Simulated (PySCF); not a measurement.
Timings for TbN3H6: BLYP and r²SCAN

TbN3H6 has 10 atoms, and is taken here with a charge of +1 and with spin multiplicity 1. A run at the r²SCAN level (102 basis functions) took 9.9 s in PySCF, on 2 threads of an Arm Neoverse V1, building on an earlier run. Every run below took under a minute.

Neighbour distances: Tb–N 2.04 Å, Tb–H 2.77 Å, N–H 1.02 Å. Single points with forces, computed with PySCF 2.14.0. Settings: Tb lcecp-2-SVP with ECP53, N def2-SVP, H def2-SVP (102 functions); density fitting; 7 f electrons in the core, outside the multiplicity; started from an earlier run. Each run used 2 threads of an Arm Neoverse V1.

Method  Energy (hartree)  HOMO–LUMO gap (eV)  Wall time
BLYP    −210.88870        3.29                7.5 s
r²SCAN  −210.89838        4.01                9.9 s

No cost ratio is given, because of a start from an earlier run.

The r²SCAN run was launched with:
    OMP_NUM_THREADS=2 python run.py

Each time is the wall time of a single run on a host shared with other jobs, which makes it rough. Results belong to these settings; their convergence is not shown here.
